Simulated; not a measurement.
# Ta11N20H at 3 levels of theory: results, times and hardware

The system is a supercell of composition Ta11N20H with a charge of −1 per cell. A run at the HSE06 level (32 atoms, 1×1×1 shifted k mesh) took 74 s, on 8 threads of an Intel Xeon Platinum 8175M (Skylake), building on an earlier run. Every run below took under five minutes.

Cell: 32 atoms, edges of 5.462, 10.924 and 10.235 Å, angles of 90°, 90° and 138.4°, 12.67 Å³ per atom. Single points with forces, run with an electronic-structure code. Settings: a 1×1×1 shifted k mesh; spin-polarised; total moment held. Each run used 8 threads of an Intel Xeon Platinum 8175M (Skylake).

| Method | Basis | Gap (eV) | Largest force (eV/Å) | Net moment (μB) | Wall time | Notes |
| --- | --- | --- | --- | --- | --- | --- |
| LDA | PAW (an earlier set), 420 eV | 0.46 | 0.458 | 1.00 | 6.1 s |  |
| r²SCAN | PAW (an earlier set), 500 eV | 1.07 | 0.563 | 1.00 | 13 s |  |
| HSE06 | PAW (an earlier set), 420 eV | 1.99 | 0.624 | 1.00 | 74 s | started from an earlier run; also populations, field gradients and analysis of states |

No ratio to LDA is drawn for r²SCAN or HSE06, since the runs differ in settings. From LDA to HSE06 the gap goes from 0.46 to 1.99 eV.

The HSE06 run was launched with `dft run input.yaml --threads 8 --pin off --max-ram 19783MiB --backend cpu --events-out ev --progress --plain --runs-dir out`.

Each time is the wall time of a single run on a host shared with other jobs, which makes it rough. The times of the program are those of a development build of December 2026. With spin, its times can include a search for a lower state. Gaps lie between the cell's highest filled and lowest empty level on the k mesh. The 1×1×1 mesh is coarse, and a denser one would cost more. Results belong to these settings; their convergence is not shown here.
